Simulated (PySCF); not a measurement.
# Timings for C7H7NO: PBE0 and HSE06

C7H7NO (SMILES C=CC=C=C=CC(N)=O) has 16 atoms, and is taken here as neutral and with spin multiplicity 1. An NMR calculation at the HSE06/pcSseg-1 level (188 basis functions) took 52 s in PySCF, on 1 thread of an Arm Neoverse N1. Every run below took under a minute.

Neighbour distances include: C–O 1.21 Å, C–N 1.36 Å, C–C 1.25 to 1.48 Å, N–H 1.00 to 1.01 Å. NMR calculations, computed with PySCF 2.14.0 (with in-house routines). Settings: pcSseg-1 (188 functions); density fitting. Each one ran with 1 thread of an Arm Neoverse N1.

| Method | Mean C shielding (ppm) | Mean H shielding (ppm) | HOMO–LUMO gap (eV) | Wall time | Notes |
| --- | --- | --- | --- | --- | --- |
| HSE06 | 37.8 | 25.39 | 3.40 | 52 s | continuum solvent, acetonitrile |
| PBE0 | 40.2 | 25.81 | 4.16 | 47 s | also field gradients and a triplet excitation |

No cost ratio is given, since the runs differ in settings.

Times are wall-clock times, each measured once on a shared host, where other jobs can slow it. Results belong to these settings; their convergence is not shown here.
